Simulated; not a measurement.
The cost of calculations on C2H6CdS

C2H6CdS has 10 atoms, and is taken here as neutral and with spin multiplicity 3, which need not be its ground state. A run at the PBE0-D4/def2-TZVP level (175 basis functions) took 11 s, on 4 threads of an Arm Neoverse V2. Every run below took under a minute.

Neighbour distances: Cd–S 2.36 Å, Cd–C 2.11 Å, C–S 1.84 Å, C–H 1.10 Å. Single points, computed with an electronic-structure code. Settings: def2-TZVP (175 functions); unrestricted; no search from other starts; core potential. Each run used 4 threads of an Arm Neoverse V2.

Method     Energy (hartree)  Wall time  Notes
PBE-D4     −645.40970        3.9 s      started from an earlier run
r²SCAN-D4  −645.66522        9.0 s      started from an earlier run
PBE0-D4    −645.44044        11 s

No ratio to PBE-D4 is drawn for r²SCAN-D4 or PBE0-D4, because of different settings or a start from an earlier run.

The PBE0-D4 run was launched with:
    dft run in.yaml --threads 4 --pin off --events-out ev --progress --plain --max-ram 3916MiB

Times are wall-clock times, each measured once on a host shared with other jobs, which makes it rough. The program was a development build of December 2026, and later builds may differ in speed. Results belong to these settings; their convergence is not shown here.
